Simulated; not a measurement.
# Timings for C32H18S2: PBE and PBE0

C32H18S2 has 52 atoms, and is taken here with a charge of −1 and with spin multiplicity 2. A run at the PBE0-D4/def2-TZVP level (1174 basis functions) finished in 16 s, on one NVIDIA H100 GPU and 2 threads of an AMD EPYC 7R13 (Zen 3). Every run below took under a minute.

Neighbour distances: C–S 1.68 to 1.77 Å, C–C 1.23 to 1.42 Å, S–H 1.35 to 1.36 Å, C–H 1.09 Å. Single points, computed with an electronic-structure code. Settings: def2-TZVP (1174 functions); unrestricted; no search from other starts; density fitting. Each run used one NVIDIA H100 GPU and 2 threads of an AMD EPYC 7R13 (Zen 3).

| Method | Energy (hartree) | Wall time | Notes |
| --- | --- | --- | --- |
| PBE-D4 | −2025.11034 | 13 s | started from an earlier run |
| PBE0-D4 | −2025.23164 | 16 s |  |

No cost ratio is given, since the runs differ in settings.

The PBE0-D4 run was launched with `dft run in.yaml --threads 2 --pin off --events-out ev --progress --plain --max-ram 31744MiB --backend cuda --devices 0, --max-vram 18GiB`.

Times are wall-clock times, each measured once on a shared host, where other jobs can slow it. Other jobs may have used the GPU too. The program was a development build of December 2026, and later builds may differ in speed. The results hold for the settings shown, and need not be converged.
